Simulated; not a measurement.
ZrO2F2: results and run times by method

ZrO2F2 has 5 atoms, and is taken here as neutral and with spin multiplicity 1. A run at the CCSDT(Q)/def2-SVP level (87 basis functions) finished in 30 s, on one NVIDIA H100 GPU and 2 threads of an AMD EPYC 7R13 (Zen 3). Every run below took under a minute.

Neighbour distances: Zr–F 1.92 Å, Zr–O 1.92 Å, O–O 1.47 Å. Single points, computed with an electronic-structure code. Settings: def2-SVP (87 functions); core potential.

Method          Energy (hartree)  Correlation energy (hartree)  HOMO–LUMO gap (eV)  Dipole (D)  Wall time  Hardware                                            Notes
PBE             −396.74914        –                             2.55                –           1.6 s      1 thread, AMD EPYC 7R13 (Zen 3)
r²SCAN          −396.92984        –                             –                   1.99        4.2 s      1 thread, AMD EPYC 7R13 (Zen 3)                     also forces
HF              −394.96090        –                             –                   –           1.6 s      1 thread, AMD EPYC 7R13 (Zen 3)                     unrestricted
B3LYP           −397.06742        –                             –                   –           2.3 s      1 thread, AMD EPYC 7R13 (Zen 3)
PBE0            −396.69345        –                             4.99                2.10        3.1 s      1 thread, AMD EPYC 7R13 (Zen 3)                     also forces
r²SCAN0         −396.82123        –                             –                   –           3.4 s      1 thread, AMD EPYC 7R13 (Zen 3)
B2PLYP          −396.63010        –                             –                   –           3.6 s      1 thread, AMD EPYC 7R13 (Zen 3)                     8 frozen orbitals
RPA@PBE         −396.13263        −1.25619                      –                   –           3.9 s      1 thread, AMD EPYC 7R13 (Zen 3)                     8 frozen orbitals
SC-NEVPT2(8,8)  −395.79660        –                             –                   –           9.5 s      1 × NVIDIA H100 + 2 threads, AMD EPYC 7R13 (Zen 3)  frozen core
CCSD(T)         −395.83982        −0.87892                      –                   –           32 s       1 thread, AMD EPYC 7R13 (Zen 3)                     8 frozen orbitals; also forces
CCSDT(Q)        −395.84430        −0.88339                      –                   –           30 s       1 × NVIDIA H100 + 2 threads, AMD EPYC 7R13 (Zen 3)  8 frozen orbitals

On like hardware and at like settings, r²SCAN0 took about 2.1 times as long as PBE, B2PLYP about 2.2 times and RPA@PBE about 2.4 times. No ratio to PBE is drawn for the other higher levels, because of different hardware or settings or possibly different loads on the hosts. CCSDT(Q) lies 4.48 millihartree below CCSD(T).

The CCSDT(Q) run was launched with:
    dft run in.yaml --threads 2 --pin off --events-out ev --progress --plain --max-ram 16896MiB --backend cuda --devices 0, --max-vram 18GiB

Each time is the wall time of a single run on a shared host, where other jobs can slow it. Other jobs may have used the GPU too. The program was a development build of December 2026, and later builds may differ in speed. Unless noted, its times include a search for a lower state from other starts. Results belong to these settings; their convergence is not shown here.
